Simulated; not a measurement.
# How long does r²SCAN take for CH2I2?

The system is a crystal of composition CH2I2. A relaxation of cell and atoms at the r²SCAN level (5 atoms, 6×6×6 k mesh) finished in 3.3 min, on 1 thread of an Arm Neoverse V1. Every run below took under five minutes.

Starting cell: 5 atoms, space group Fmm2, edges of 6.869, 4.290 and 7.387 Å, angles of 66°, 34.8° and 79.2°, 21.76 Å³ per atom. Relaxations of cell and atoms, computed with an electronic-structure code. Settings: a 6×6×6 k mesh; no spin polarisation.

| Method | Basis | Relaxed volume (Å³/atom) | Gap (eV) | Wall time | Hardware |
| --- | --- | --- | --- | --- | --- |
| PBE-D3(BJ) | PAW, 420 eV | 21.67 | 2.70 | 28 s | 2 threads, Arm Neoverse V2 |
| PBEsol | PAW, 420 eV | 21.66 | 2.66 | 69 s | 1 thread, Arm Neoverse V1 |
| r²SCAN | PAW, 500 eV | 23.69 | 3.20 | 3.3 min | 1 thread, Arm Neoverse V1 |

No ratio to PBE-D3(BJ) is drawn for r²SCAN, since the runs differ in hardware and settings.

The r²SCAN run was launched with `dft run input.yaml --threads 1 --pin off --max-ram 2560MiB --backend cpu --events-out ev --progress --plain --runs-dir out`.

Each time is the wall time of a single run on a host shared with other jobs, which makes it rough. The times of the program are those of a development build of December 2026. Gaps are read on the k mesh, which can miss the band edges. Results belong to these settings; their convergence is not shown here.
